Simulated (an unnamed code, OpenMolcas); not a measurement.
# The cost of calculations on BHCl

BHCl has 3 atoms, and is taken here with a charge of +1 and with spin multiplicity 1. A run at the CCSDT(Q)/cc-pVTZ level (78 basis functions) took 4.8 s in the unnamed code, on one NVIDIA H100 GPU and 2 threads of an AMD EPYC 7R13 (Zen 3).

Neighbour distances: B–Cl 1.71 Å, B–H 1.19 Å. Single points, computed with the unnamed code.

| Method | Basis | Energy (hartree) | Correlation energy (hartree) | HOMO–LUMO gap (eV) | Wall time | Hardware | Notes |
| --- | --- | --- | --- | --- | --- | --- | --- |
| PBE | cc-pVTZ (78 functions) | −485.06933 | – | 4.20 | 0.61 s | 1 thread, AMD EPYC 7R13 (Zen 3) |  |
| r²SCAN | cc-pVTZ (78 functions) | −485.24841 | – | – | 1.3 s | 1 thread, AMD EPYC 7R13 (Zen 3) |  |
| HF | cc-pVTZ (78 functions) | −484.44218 | – | – | 0.43 s | 1 thread, AMD EPYC 7R13 (Zen 3) | unrestricted |
| B3LYP | cc-pVTZ (78 functions) | −485.31884 | – | – | 0.61 s | 1 thread, AMD EPYC 7R13 (Zen 3) |  |
| PBE0 | cc-pVTZ (78 functions) | −485.10786 | – | 6.46 | 0.86 s | 1 thread, AMD EPYC 7R13 (Zen 3) |  |
| ωB97M-V | cc-pVTZ (78 functions) | −485.26522 | – | 10.90 | 1.8 s | 1 thread, AMD EPYC 7R13 (Zen 3) |  |
| B2PLYP | cc-pVTZ (78 functions) | −485.14665 | – | – | 1.0 s | 1 thread, AMD EPYC 7R13 (Zen 3) | 6 frozen orbitals |
| RPA@PBE | cc-pVTZ (78 functions) | −484.88635 | −0.46710 | – | 0.79 s | 1 thread, AMD EPYC 7R13 (Zen 3) | 6 frozen orbitals |
| CCSD(T) | cc-pVTZ (78 functions) | −484.74457 | −0.30237 | – | 0.92 s | 1 thread, AMD EPYC 7R13 (Zen 3) | 6 frozen orbitals |
| CCSD(T) | def2-QZVPP (157 functions) | −484.77441 | −0.32542 | – | 14 s | 1 thread, Arm Neoverse V1 | 6 frozen orbitals |
| BCCD(T) | cc-pVTZ (78 functions) | −484.74466 | −0.30246 | – | 1.3 s | 1 thread, AMD EPYC 7R13 (Zen 3) | 6 frozen orbitals |
| CCSDT(Q) | cc-pVTZ (78 functions) | −484.74644 | −0.30425 | – | 4.8 s | 1 × NVIDIA H100 + 2 threads, AMD EPYC 7R13 (Zen 3) | 6 frozen orbitals |
| CCSDTQ | 6-31G (24 functions) | −484.46621 | −0.11933 | – | 9.5 s | 1 thread, AMD EPYC 7R13 (Zen 3) | 6 frozen orbitals |
| full CI | 6-31G (24 functions) | −484.46602 | – | – | 4.0 s | 1 × NVIDIA H100 + 2 threads, AMD EPYC 7R13 (Zen 3) | 6 frozen orbitals |

With matching settings and hardware, B2PLYP/cc-pVTZ took about 0.55 times as long as ωB97M-V/cc-pVTZ, and BCCD(T)/cc-pVTZ about 0.72 times. A ratio under one can come from fewer iterations or a quieter host. No ratio to ωB97M-V/cc-pVTZ is drawn for the other higher levels, because of different hardware or settings or a very short run. CCSDT(Q)/cc-pVTZ lies 1.87 millihartree below CCSD(T)/cc-pVTZ.

Another geometry was used too. Neighbour distances: B–Cl 1.66 Å, B–H 1.17 Å. Single points, computed with OpenMolcas 26.06. Settings: STO-3G (15 functions). Each run used 1 thread of an Arm Neoverse V1.

| Method | Energy (hartree) | Correlation energy (hartree) | HOMO–LUMO gap (eV) | Notes |
| --- | --- | --- | --- | --- |
| PBE | −479.71554 | – | 4.67 |  |
| r²SCAN | −479.93413 | – | 5.18 |  |
| HF | −479.18960 | – | 14.22 |  |
| PBE0 | −479.78731 | – | 7.01 |  |
| B2PLYP | −479.76416 | – | – | 6 frozen orbitals |
| MP2 | −479.24943 | −0.05984 | – | 6 frozen orbitals |
| CISD | −479.26192 | −0.07232 | – | 6 frozen orbitals |
| CCSD(T) | −479.26872 | −0.07913 | – | 6 frozen orbitals |

MP2 gives 76 % of the correlation energy of CCSD(T).

The CCSDT(Q)/cc-pVTZ run was launched with `dft run in.yaml --threads 2 --pin off --events-out ev --progress --plain --max-ram 16896MiB --backend cuda --devices 0, --max-vram 18GiB`.

Each time is the wall time of a single run on a shared host, where other jobs can slow it. Other jobs may have used the GPU too. The unnamed code was a development build of December 2026, and later builds may differ in speed. Unless noted, its times include a search for a lower state from other starts. Results belong to these settings; their convergence is not shown here.
